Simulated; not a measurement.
# Timings for MoH3O3F3: HF and r²SCAN

MoH3O3F3 has 10 atoms, and is taken here as neutral and with spin multiplicity 1. A run at the r²SCAN-D4/def2-SVP level (130 basis functions) needed 3.9 s, on 2 threads of an Arm Neoverse V1. Every run below took under ten seconds.

Neighbour distances: Mo–F 1.80 Å, Mo–O 1.66 to 1.74 Å, F–H 0.97 Å, O–H 0.96 Å. No bond of normal length joins MoH2O3F2 and HF, which come within 1.52 Å. Single points, run with an electronic-structure code. Hardware for each run: 2 threads of an Arm Neoverse V1.
- r²SCAN-D4 (def2-SVP, 130 functions; no search from other starts; core potential): 3.9 s; energy −594.77261 hartree, HOMO–LUMO gap 4.59 eV
- HF (STO-3G, 60 functions): 0.83 s; energy −4453.43786 hartree

No cost ratio is given, since the runs differ in settings.

The r²SCAN-D4/def2-SVP run was launched with `dft run input.yaml --threads 2 --pin off --max-ram 6090MiB --events-out events.jsonl --progress --plain --runs-dir runs`.

Times are wall-clock times, each measured once on a shared host, where other jobs can slow it. The program was a development build of December 2026, and later builds may differ in speed. Unless noted, its times include a search for a lower state from other starts. Results belong to these settings; their convergence is not shown here.
